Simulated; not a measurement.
# SiNHO at 12 levels of theory: results, times and hardware

SiNHO has 4 atoms, and is taken here with a charge of +1 and with spin multiplicity 4, which need not be its ground state. A run at the CCSD(T)/def2-QZVPP level (214 basis functions) needed 11 min, on 4 threads of an Arm Neoverse V1.

Neighbour distances: Si–N 1.77 Å, N–O 1.27 Å, N–H 1.03 Å. Single points, run with an electronic-structure code. Settings: unrestricted.

| Method | Basis | Energy (hartree) | Correlation energy (hartree) | Wall time | Hardware | Notes |
| --- | --- | --- | --- | --- | --- | --- |
| BLYP | def2-QZVPP (214 functions) | −419.65830 | – | 20 s | 1 thread, Arm Neoverse V1 |  |
| PBE | def2-QZVPP (214 functions) | −419.38367 | – | 16 s | 1 thread, Arm Neoverse V1 |  |
| B97M-V | def2-QZVPP (214 functions) | −419.53972 | – | 50 s | 1 thread, Arm Neoverse V1 |  |
| r²SCAN | def2-QZVPP (214 functions) | −419.56498 | – | 31 s | 1 thread, Arm Neoverse V1 |  |
| HF | def2-QZVPP (214 functions) | −418.46624 | – | 57 s | 1 thread, Arm Neoverse V1 |  |
| B3LYP | def2-QZVPP (214 functions) | −419.67283 | – | 11 s | 1 thread, Arm Neoverse V1 |  |
| PBE0 | def2-QZVPP (214 functions) | −419.38932 | – | 10 s | 1 thread, Arm Neoverse V1 |  |
| ωB97M-V | def2-QZVPP (214 functions) | −419.59071 | – | 31 s | 1 thread, Arm Neoverse V1 |  |
| B2PLYP | def2-QZVPP (214 functions) | −419.44810 | – | 26 s | 1 thread, Arm Neoverse V1 | 7 frozen orbitals |
| RPA@PBE | cc-pVDZ (51 functions) | −418.97671 | −0.64347 | 4.0 s | 1 thread, AMD EPYC 7R13 (Zen 3) | 7 frozen orbitals |
| CCSD(T) | def2-QZVPP (214 functions) | −418.99281 | −0.52656 | 11 min | 4 threads, Arm Neoverse V1 | 7 frozen orbitals |
| CCSDT(Q) | cc-pVDZ (51 functions) | −418.80535 | −0.40854 | 31 s | 1 × NVIDIA H100 + 2 threads, AMD EPYC 7R13 (Zen 3) | 7 frozen orbitals |

No ratio to PBE/def2-QZVPP is drawn for the higher levels, because of different hardware or settings or searches for a lower state. The T1 diagnostic reaches 0.066, so coupled cluster is less dependable here than usual.

The CCSD(T)/def2-QZVPP run was launched with `dft run in.yaml --threads 4 --pin off --events-out ev --progress --plain --max-ram 9574MiB`.

Times are wall-clock times, each measured once on a shared host, where other jobs can slow it. Other jobs may have used the GPU too. The program was a development build of December 2026, and later builds may differ in speed. Unless noted, its times include a search for a lower state from other starts. Results belong to these settings; their convergence is not shown here.
